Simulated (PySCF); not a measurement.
Timings for C5H11N: OPBE and B3LYP

C5H11N (SMILES CC(N)C1CC1) has 17 atoms, and is taken here as neutral and with spin multiplicity 1. An NMR calculation at the B3LYP/pcSseg-1 level (157 basis functions) finished in 12 s in PySCF, on 1 thread of an Arm Neoverse V2.

Neighbour distances: C–N 1.45 Å, C–C 1.50 to 1.53 Å, N–H 1.01 Å, C–H 1.08 to 1.10 Å. NMR calculations, computed with PySCF 2.14.0 (with in-house routines). Settings: pcSseg-1 (157 functions); density fitting. Hardware for each run: 1 thread of an Arm Neoverse V2.

Method  Mean C shielding (ppm)  Mean H shielding (ppm)  HOMO–LUMO gap (eV)  Wall time
OPBE    168.1                   30.93                   6.16                20 s
B3LYP   162.2                   31.09                   7.67                12 s

On like hardware and at like settings, B3LYP took about 0.61 times as long as OPBE. A ratio under one can come from fewer iterations or a quieter host.

Times are wall-clock times, each measured once on a shared host, where other jobs can slow it. The results hold for the settings shown, and need not be converged.
